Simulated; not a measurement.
# The cost of calculations on Si3NH7S

Si3NH7S (SMILES [SiH3]N([SiH3])[Si]S) has 12 atoms, and is taken here as neutral and with spin multiplicity 1. A run at the CCSD(T)/def2-SVP level (121 basis functions) took 27 s, on 2 threads of an AMD EPYC (Zen 3).

Neighbour distances: Si–S 2.19 Å, Si–N 1.76 to 1.78 Å, S–H 1.35 Å, Si–H 1.49 Å. Single points, run with an electronic-structure code. Hardware for each run: 2 threads of an AMD EPYC (Zen 3).
- PBE0 (def2-SVPD, 175 functions; also forces): 18 s; energy −1324.68829 hartree, HOMO–LUMO gap 5.02 eV, dipole 0.63 D
- MP2 (def2-TZVPP, 297 functions; 21 frozen orbitals): 30 s; energy −1323.73959 hartree, correlation energy −0.74496 hartree
- CCSD(T) (def2-SVP, 121 functions; 21 frozen orbitals): 27 s; energy −1323.15507 hartree, correlation energy −0.67685 hartree

No ratio to PBE0/def2-SVPD is drawn for MP2/def2-TZVPP or CCSD(T)/def2-SVP, since the runs differ in settings.

Another geometry was used too. Neighbour distances: Si–S 2.19 Å, Si–N 1.74 Å, S–H 1.32 Å, Si–H 1.46 to 1.47 Å. Single point, computed with an electronic-structure code. Settings: def2-SVP (121 functions); no search from other starts. r²SCAN-D4 took 6.6 s on 2 threads of an AMD EPYC (Zen 3). Result: energy −1325.09708 hartree.

The CCSD(T)/def2-SVP run was launched with `dft run input.yaml --threads 2 --pin off --max-ram 4350MiB --events-out events.jsonl --progress --plain --runs-dir runs`.

Each time is the wall time of a single run on a shared host, where other jobs can slow it. The program was a development build of December 2026, and later builds may differ in speed. Unless noted, its times include a search for a lower state from other starts. Results belong to these settings; their convergence is not shown here.
